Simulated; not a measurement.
The cost of calculations on ZnSiSO

ZnSiSO has 4 atoms, and is taken here as neutral and with spin multiplicity 1. A run at the CCSD(T)/def2-TZVP level (153 basis functions) needed 2.5 min, on 1 thread of an Intel Xeon at 2.5 GHz (Skylake/Cascade Lake).

Neighbour distances: Zn–Si 2.59 Å, Si–S 1.94 Å, Si–O 1.53 Å. Single points, computed with an electronic-structure code. Each run used 1 thread of an Intel Xeon at 2.5 GHz (Skylake/Cascade Lake).

Method   Basis                       Energy (hartree)  Correlation energy (hartree)  HOMO–LUMO gap (eV)  Dipole (D)  Wall time  Notes
PBE0     def2-TZVPD (180 functions)  −2541.80860       –                             3.99                4.45        22 s       also forces
CCSD(T)  def2-TZVP (153 functions)   −2540.35116       −1.15208                      –                   –           2.5 min    16 frozen orbitals

No cost ratio is given, since the runs differ in settings.

Another geometry was used too. Neighbour distances: Zn–Si 2.51 Å, Si–S 2.00 Å, Si–O 1.51 Å. Single point, run with an electronic-structure code. Settings: def2-SVP (81 functions); no search from other starts. r²SCAN-D4 took 3.6 s on 1 thread of an Intel Xeon at 2.5 GHz (Skylake/Cascade Lake). Result: energy −2541.69071 hartree.

The CCSD(T)/def2-TZVP run was launched with:
    dft run input.yaml --threads 1 --pin off --max-ram 2610MiB --events-out events.jsonl --progress --plain --runs-dir runs

Times are wall-clock times, each measured once on a host shared with other jobs, which makes it rough. The times of the program are those of a development build of December 2026. Unless noted, its times include a search for a lower state from other starts. Results belong to these settings; their convergence is not shown here.
